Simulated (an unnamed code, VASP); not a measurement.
# What r²SCAN cost for CsH

The system is a periodic cell of composition CsH. A relaxation of cell and atoms at the r²SCAN+rVV10 level (8 atoms, 4×4×4 k mesh) needed 16 min in VASP, with 1 MPI rank on an AMD EPYC (Zen 5).

Starting cell: 8 atoms, edges of 6.259 Å, angles of 90°, 30.65 Å³ per atom. Relaxation of cell and atoms, run with VASP 6.6.1. Settings: plane waves to 550 eV with PAW (Cs_sv, H); a 4×4×4 k mesh; no spin polarisation. r²SCAN+rVV10 took 16 min with 1 MPI rank on an AMD EPYC (Zen 5). Result: relaxed volume 31.29 Å³/atom, gap 2.54 eV.

The time of r²SCAN+rVV10 includes a first relaxation with PBE, which took 2.0 min.

Starting cell: 8 atoms, space group P2_13, edges of 6.383 Å, angles of 90°, 32.50 Å³ per atom. Relaxation of cell and atoms, run with the unnamed code. Settings: plane waves to 420 eV with PAW; a 4×4×4 k mesh; no spin polarisation; PBEsol. Result: relaxed volume 30.65 Å³/atom, gap 2.07 eV.

Each step of the r²SCAN+rVV10 run was launched with `mpirun -np 1 vasp_std > vasp.out`.

Times are wall-clock times, each measured once on a host shared with other jobs, which makes it rough. Gaps are read on the k mesh, which can miss the band edges. Results belong to these settings; their convergence is not shown here.
